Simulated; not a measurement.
# How long does r²SCAN take for La3Al?

The system is a crystal of composition La3Al. A relaxation of cell and atoms at the r²SCAN level (8 atoms, 6×6×8 k mesh) took 2.7 min, on 1 thread of an Arm Neoverse V2. Every run below took under five minutes.

Starting cell: 8 atoms, space group P6_3/mmc, edges of 7.251, 7.251 and 5.458 Å, angles of 90°, 90° and 120°, 31.06 Å³ per atom. Relaxations of cell and atoms, run with an electronic-structure code. Settings: a 6×6×8 k mesh; no spin polarisation.
- PBE (plane waves to 420 eV with PAW): 2.9 min on 1 thread of an Intel Xeon at 2.7 GHz; relaxed volume 30.93 Å³/atom, no gap
- r²SCAN (plane waves to 500 eV with PAW): 2.7 min on 1 thread of an Arm Neoverse V2; relaxed volume 30.90 Å³/atom, no gap

No cost ratio is given, since the runs differ in hardware and settings.

The r²SCAN run was launched with `dft run input.yaml --threads 1 --pin off --max-ram 2560MiB --backend cpu --events-out ev --progress --plain --runs-dir out`.

Times are wall-clock times, each measured once on a host shared with other jobs, which makes it rough. The times of the program are those of a development build of December 2026. The results hold for the settings shown, and need not be converged.
